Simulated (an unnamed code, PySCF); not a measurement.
# What PW91 and PBE0 cost for C4H10OS2

C4H10OS2 (SMILES CSC(C)S(C)=O) has 17 atoms, and is taken here as neutral and with spin multiplicity 1. An NMR calculation at the PBE0/pcSseg-1 level (183 basis functions) needed 27 s in PySCF, on 1 thread of an Arm Neoverse V2.

Neighbour distances: S–O 1.46 Å, C–S 1.81 to 1.89 Å, C–C 1.51 Å, C–H 1.08 to 1.09 Å. NMR calculations with field gradients, run with PySCF 2.14.0 (with in-house routines). Settings: pcSseg-1 (183 functions); density fitting. Each one ran with 1 thread of an Arm Neoverse V2.

| Method | Mean C shielding (ppm) | Mean H shielding (ppm) | HOMO–LUMO gap (eV) | Wall time | Notes |
| --- | --- | --- | --- | --- | --- |
| PW91 | 142.9 | 29.39 | 4.82 | 34 s | also a triplet excitation |
| PBE0 | 150.3 | 29.46 | 7.06 | 27 s | also fields on a grid |

No cost ratio is given, since the runs differ in settings.

Neighbour distances: S–O 1.46 Å, C–S 1.81 to 1.89 Å, C–C 1.51 Å, C–H 1.08 to 1.09 Å. Single point, run with the unnamed code. Settings: def2-SVP (156 functions); no search from other starts. r²SCAN-D4 result: energy −1029.38819 hartree.

The r²SCAN-D4/def2-SVP run was launched with `dft run input.yaml --threads 4 --pin off --max-ram 7830MiB --events-out events.jsonl --progress --plain --runs-dir runs`.

Each time is the wall time of a single run on a host shared with other jobs, which makes it rough. The results hold for the settings shown, and need not be converged.
